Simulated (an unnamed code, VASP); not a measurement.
# SrTlI3 at 4 levels of theory: results, times and hardware

The system is a crystal of composition SrTlI3. A run at the HSE06 level (5 atoms, 2×2×2 k mesh) finished in 6.2 min in VASP, with 1 MPI rank on an Intel Xeon Platinum 8259CL (Cascade Lake).

Cell: 5 atoms, space group Pm-3m, edges of 6.361 Å, angles of 90°, 51.47 Å³ per atom. Single points, run with VASP 6.6.1. Settings: plane waves to 520 eV with PAW (I, Sr_sv, Tl_d); no spin polarisation.

| Method | k mesh | Gap (eV) | Pressure (GPa) | Wall time | Hardware | Notes |
| --- | --- | --- | --- | --- | --- | --- |
| PBE | 4×4×4 | 2.52 | 0.4 | 80 s | 1 MPI rank, AMD EPYC 9R45 (Zen 5) | also fields on a grid |
| r²SCAN | 4×4×4 | 2.91 | 0.0 | 6.0 min | 1 MPI rank, AMD EPYC 9R45 (Zen 5) | also fields on a grid |
| HSE06 | 2×2×2 | 3.42 | 0.4 | 6.2 min | 1 MPI rank, Intel Xeon Platinum 8259CL (Cascade Lake) | PRECFOCK = Fast |

No ratio to PBE is drawn for r²SCAN or HSE06, because of different hardware or settings or possibly different loads on the hosts. From PBE to r²SCAN the gap goes from 2.52 to 2.91 eV. The times of r²SCAN and HSE06 include a first step with PBE, which took 68 s and 36 s.

Starting cell: 5 atoms, space group Pm-3m, edges of 6.264 Å, angles of 90°, 49.15 Å³ per atom. Relaxation of cell and atoms, run with the unnamed code. Settings: plane waves to 500 eV with PAW; a 4×4×4 k mesh; no spin polarisation; r²SCAN+rVV10. Result: relaxed volume 49.86 Å³/atom, gap 2.87 eV.

Each step of the HSE06 run was launched with `mpirun -np 1 vasp_std > vasp.out`.

Times are wall-clock times, each measured once on a host shared with other jobs, which makes it rough. Gaps are read on the k mesh, which can miss the band edges. The results hold for the settings shown, and need not be converged.
